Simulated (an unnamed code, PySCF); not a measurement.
C3H2 at 9 levels of theory: results, times and hardware

C3H2 (SMILES [C]=C=C) has 5 atoms, and is taken here as neutral and with spin multiplicity 1. A geometry optimisation at the MP2/def2-TZVPP level (121 basis functions) finished in 45 s in the unnamed code, on 2 threads of an AMD EPYC (Zen 3).

Neighbour distances at the start: C–C 1.28 to 1.32 Å, C–H 1.09 Å. Geometry optimisations, run with the unnamed code.

Method     Basis                       Energy (hartree)  Correlation energy (hartree)  Dipole (D)  Wall time  Hardware                     Notes
PBE-D4     def2-TZVPP (121 functions)  −115.22100        –                             4.37        4.6 s      2 threads, Arm Neoverse V1
r²SCAN-D4  def2-TZVPP (121 functions)  −115.29775        –                             4.46        8.3 s      2 threads, Arm Neoverse V1
B3LYP-D4   def2-TZVPP (121 functions)  −115.38462        –                             4.37        5.6 s      2 threads, Arm Neoverse V1
B2PLYP     def2-TZVPP (121 functions)  −115.27158        –                             –           18 s       2 threads, Arm Neoverse V1   3 frozen orbitals
MP2        def2-TZVPP (121 functions)  −115.06386        −0.42820                      –           45 s       2 threads, AMD EPYC (Zen 3)  3 frozen orbitals
CCSD(T)    cc-pV(T+d)Z                 −115.11379        −0.48261                      –           64 s       4 threads, Arm Neoverse V2   3 frozen orbitals

No ratio to PBE-D4/def2-TZVPP is drawn for the higher levels, because of different hardware or settings or possibly different numbers of steps.

Another geometry was used too. Neighbour distances: C–C 1.29 to 1.33 Å, C–H 1.10 Å. Single points, computed with PySCF 2.14.0 (with in-house routines). Settings: ma-def2-TZVP (117 functions); density fitting. Each run used 1 thread of an Arm Neoverse V2.

Method       Energy (hartree)  HOMO–LUMO gap (eV)  Dipole (D)
BLYP-D3(BJ)  −115.34649        1.73                4.39
HF           −114.63454        10.60               4.32
HSE06        −115.23251        3.13                4.38

No ratio to BLYP-D3(BJ) is drawn for HSE06, because of a very short run.

The MP2/def2-TZVPP run was launched with:
    dft run input.yaml --threads 2 --pin off --max-ram 5120MiB --backend cpu --events-out ev --progress --plain --runs-dir out

Each time is the wall time of a single run on a shared host, where other jobs can slow it. The times of the unnamed code are those of a development build of December 2026. Unless noted, its times include a search for a lower state from other starts. Results belong to these settings; their convergence is not shown here.
